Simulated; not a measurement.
What PBE and CCSD(T) cost for CH6GeTe

CH6GeTe has 9 atoms, and is taken here with a charge of +1 and with spin multiplicity 2. A run at the CCSD(T)/def2-SVP level (102 basis functions) finished in 3.1 min, on 1 thread of an Arm Neoverse V2.

Neighbour distances: Ge–Te 2.55 Å, C–Te 2.15 Å, Ge–H 1.53 to 1.54 Å, C–H 1.09 Å. Single points, computed with an electronic-structure code. Settings: def2-SVP (102 functions); unrestricted; core potential. Hardware for each run: 1 thread of an Arm Neoverse V2.

Method     Energy (hartree)  Correlation energy (hartree)  Wall time  Notes
PBE        −2385.76482       –                             13 s
SVWN5      −2382.20112       –                             7.8 s
r²SCAN     −2386.22537       –                             31 s
HF         −2383.17016       –                             6.9 s
B3LYP      −2386.29040       –                             19 s
CAM-B3LYP  −2386.23419       –                             23 s
PBE0       −2385.85016       –                             20 s
B2PLYP     −2385.43793       –                             22 s       14 frozen orbitals
MP2        −2383.64880       −0.47864                      6.6 s      14 frozen orbitals
RPA@PBE    −2383.92555       −0.80235                      28 s       14 frozen orbitals
CCSD(T)    −2383.70306       −0.53291                      3.1 min    14 frozen orbitals

No ratio to PBE is drawn for the higher levels, because of different settings or searches for a lower state. MP2 gives 90 % of the correlation energy of CCSD(T).

The CCSD(T) run was launched with:
    dft run job.yaml --threads 1 --pin off --max-ram 2610MiB --events-out events.jsonl --progress --plain --runs-dir runs

Times are wall-clock times, each measured once on a host shared with other jobs, which makes it rough. The times of the program are those of a development build of December 2026. Unless noted, its times include a search for a lower state from other starts. Results belong to these settings; their convergence is not shown here.
